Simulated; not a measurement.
# Timings for Hf3: PBE, RPA@PBE and more

Hf3 has 3 atoms, and is taken here as neutral and with spin multiplicity 5, which need not be its ground state. A run at the RPA@PBE/def2-TZVP level (120 basis functions) took 4.0 s, on 4 threads of an Arm Neoverse V2, building on an earlier run. Every run below took under a minute.

Neighbour distances: Hf–Hf 2.76 Å. Single points, computed with an electronic-structure code. Settings: def2-TZVP (120 functions); unrestricted; core potential; started from an earlier run. Each one ran with 4 threads of an Arm Neoverse V2.

| Method | Energy (hartree) | Correlation energy (hartree) | Wall time | Notes |
| --- | --- | --- | --- | --- |
| LDA | −143.46246 | – | 1.2 s | no search from other starts |
| PBE-D4 | −143.86168 | – | 2.7 s | no search from other starts |
| r²SCAN-D4 | −143.82143 | – | 47 s | no search from other starts |
| BHLYP-D4 | −143.42200 | – | 14 s | no search from other starts |
| PBE0-D4 | −143.72429 | – | 32 s |  |
| ωB97X-V | −143.60816 | – | 48 s | no search from other starts |
| B2PLYP | −143.40679 | – | 16 s | no frozen orbitals; no search from other starts |
| RPA@PBE | −143.28623 | −1.27685 | 4.0 s | no frozen orbitals; no search from other starts |

No ratio to PBE-D4 is drawn for the higher levels, because of different settings or a start from an earlier run. ⟨S²⟩ of the unrestricted determinant reaches 6.64, against 6.00 for a pure spin state.

The RPA@PBE run was launched with `dft run in.yaml --threads 4 --pin off --events-out ev --progress --plain --max-ram 3916MiB`.

Each time is the wall time of a single run on a host shared with other jobs, which makes it rough. The program was a development build of December 2026, and later builds may differ in speed. Unless noted, its times include a search for a lower state from other starts. Results belong to these settings; their convergence is not shown here.
